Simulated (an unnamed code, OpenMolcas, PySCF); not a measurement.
# Timings for GeH2Cl2: PBE, CCSDT(Q) and more

GeH2Cl2 has 5 atoms, and is taken here as neutral and with spin multiplicity 1. A run at the CCSDT(Q)/cc-pVDZ level (73 basis functions) took 4.3 min in the unnamed code, on 1 thread of an Intel Xeon at 2.5 GHz.

Neighbour distances: Ge–Cl 2.12 to 2.14 Å, Ge–H 1.49 to 1.62 Å. The geometry need not be a minimum. Single points, run with the unnamed code. Each one ran with 1 thread of an Intel Xeon at 2.5 GHz.

| Method | Basis | Energy (hartree) | Correlation energy (hartree) | HOMO–LUMO gap (eV) | Dipole (D) | Wall time | Notes |
| --- | --- | --- | --- | --- | --- | --- | --- |
| BLYP | cc-pVDZ (73 functions) | −2998.68904 | – | – | – | 4.3 s |  |
| PBE | cc-pVDZ (73 functions) | −2997.95472 | – | 5.98 | – | 4.1 s |  |
| B97M-V | cc-pVDZ (73 functions) | −2998.03189 | – | – | – | 13 s |  |
| r²SCAN | cc-pVDZ (73 functions) | −2998.58292 | – | – | 2.07 | 9.5 s | also forces |
| HF | 6-31G* (77 functions) | −3015.17741 | – | 14.91 | – | 2.6 s | no search from other starts; scalar-relativistic |
| B3LYP | cc-pVDZ (73 functions) | −2998.72818 | – | – | – | 6.0 s |  |
| PBE0 | cc-pVDZ (73 functions) | −2998.09106 | – | 8.36 | 2.09 | 8.6 s | also forces |
| ωB97M-V | cc-pVDZ (73 functions) | −2998.48920 | – | 12.63 | 2.10 | 23 s | also forces |
| B2PLYP | cc-pVDZ (73 functions) | −2997.93964 | – | – | – | 8.5 s | 24 frozen orbitals |
| MP2 | cc-pVDZ (73 functions) | −2995.94801 | −0.36115 | – | – | 2.0 s | 24 frozen orbitals; density fitting |
| RPA@PBE | cc-pVDZ (73 functions) | −2996.15804 | −0.60701 | – | – | 6.0 s | 24 frozen orbitals |
| MRCISD+Q(8,8) | cc-pVDZ (73 functions) | −2995.99157 | – | – | – | 1.9 min | frozen core |
| CCSD(T) | cc-pVDZ (73 functions) | −2995.99496 | −0.40802 | – | – | 16 s | 24 frozen orbitals; also forces |
| BCCD(T) | cc-pVDZ (73 functions) | −2995.99502 | −0.40807 | – | – | 7.5 s | 24 frozen orbitals |
| CCSDT(Q) | cc-pVDZ (73 functions) | −2995.99655 | −0.40959 | – | – | 4.3 min | 24 frozen orbitals |

At the same numerical settings on the same kind of machine, MRCISD+Q(8,8)/cc-pVDZ took about 28 times as long as PBE/cc-pVDZ, BCCD(T)/cc-pVDZ about 1.8 times and CCSDT(Q)/cc-pVDZ about 63 times. No ratio to PBE/cc-pVDZ is drawn for some of the others, since the runs differ in settings. CCSDT(Q)/cc-pVDZ lies 1.59 millihartree below CCSD(T)/cc-pVDZ.

Another geometry was used too. Neighbour distances: Ge–Cl 2.14 Å, Ge–H 1.53 Å. Single points, run with OpenMolcas 26.06. Settings: def2-SVPD (108 functions). Hardware for each run: 1 thread of an AMD EPYC 7R43 (Zen 3).

| Method | Energy (hartree) | Correlation energy (hartree) | HOMO–LUMO gap (eV) | Dipole (D) | Notes |
| --- | --- | --- | --- | --- | --- |
| PBE | −2997.44802 | – | 5.84 | 1.92 | also forces |
| r²SCAN | −2998.08439 | – | 6.53 | 2.00 | also forces |
| HF | −2995.07721 | – | 14.17 | 2.21 | also forces |
| PBE0 | −2997.58239 | – | 8.13 | 2.04 | also forces |
| B2PLYP | −2997.48257 | – | – | – | 19 frozen orbitals |
| MP2 | −2995.59989 | −0.52268 | – | – | 19 frozen orbitals |
| CCSD(T) | −2995.64240 | −0.56519 | – | – | 19 frozen orbitals; Cholesky decomposition |

Neighbour distances: Ge–Cl 2.14 Å, Ge–H 1.53 Å. Single points, run with PySCF 2.14.0. Settings: def2-TZVPP (160 functions); density fitting. Each run used 2 threads of an Intel Xeon at 2.5 GHz (Skylake/Cascade Lake).

| Method | Energy (hartree) | HOMO–LUMO gap (eV) | Dipole (D) | Notes |
| --- | --- | --- | --- | --- |
| PBE-D4 | −2998.02263 | 5.96 | 1.82 |  |
| r²SCAN-D4 | −2998.64638 | 6.62 | 1.92 |  |
| PBE0-D4 | −2998.15349 | 8.32 | 1.95 |  |
| PBE-QIDH | −2997.60729 | – | – | 24 frozen orbitals |

The CCSDT(Q)/cc-pVDZ run was launched with `dft run in.yaml --threads 1 --pin off --events-out ev --progress --plain --max-ram 2393MiB`.

Each time is the wall time of a single run on a shared host, where other jobs can slow it. The times of the unnamed code are those of a development build of December 2026. Unless noted, its times include a search for a lower state from other starts. The results hold for the settings shown, and need not be converged.
